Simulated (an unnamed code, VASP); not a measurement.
# What HSE06 cost for BeO

The system is a periodic cell of composition BeO. A run at the HSE06 level (96 atoms, 1×1×1 k mesh) finished in 6.7 min in VASP, with 4 MPI ranks on an Intel Xeon Platinum 8375C (Ice Lake).

Cell: 96 atoms, space group P6_3mc, edges of 8.079, 9.328 and 8.746 Å, angles of 90°, 6.87 Å³ per atom. Single points with forces, stress and fields on a grid, computed with VASP 6.6.1. Settings: a 1×1×1 k mesh; no spin polarisation.
- r²SCAN (plane waves to 660 eV with PAW (Be, O)): 21 min with 1 MPI rank on an AMD EPYC 7R13 (Zen 3); gap 8.54 eV, pressure 0.1 GPa, largest force 0.054 eV/Å
- HSE06 (plane waves to 520 eV with PAW (Be, O); PRECFOCK = Fast): 6.7 min with 4 MPI ranks on an Intel Xeon Platinum 8375C (Ice Lake); gap 9.55 eV, pressure −1.5 GPa, largest force 0.054 eV/Å
- HSE06 (plane waves to 520 eV with PAW (Be, O); PRECFOCK = Fast): 6.2 min on one NVIDIA H100 GPU and 4 MPI ranks on an AMD EPYC 7R13 (Zen 3); gap 9.55 eV, pressure −1.5 GPa, largest force 0.054 eV/Å

No ratio to r²SCAN is drawn for HSE06 (CPU) or HSE06 (GPU), since the runs differ in hardware and settings. The times of r²SCAN, HSE06 (CPU) and HSE06 (GPU) include a first step with PBE, which took 4.9 min, 73 s and 92 s. A busy host probably lengthened the run of r²SCAN.

The starting cell is the same as above. Relaxation of the atoms and part of the cell, computed with the unnamed code. Further output: populations. Settings: plane waves to 420 eV with PAW; a 1×1×1 shifted k mesh; no spin polarisation; symmetry off. PBEsol result: gap 8.20 eV.

Each step of the HSE06 (CPU) run was launched with `mpirun -np 4 vasp_gam > vasp.out`.

Each time is the wall time of a single run on a shared host, where other jobs can slow it. Other jobs may have used the GPU too. Gaps are read on the k mesh, which can miss the band edges. The 1×1×1 mesh is coarse, and a denser one would cost more. The results hold for the settings shown, and need not be converged.
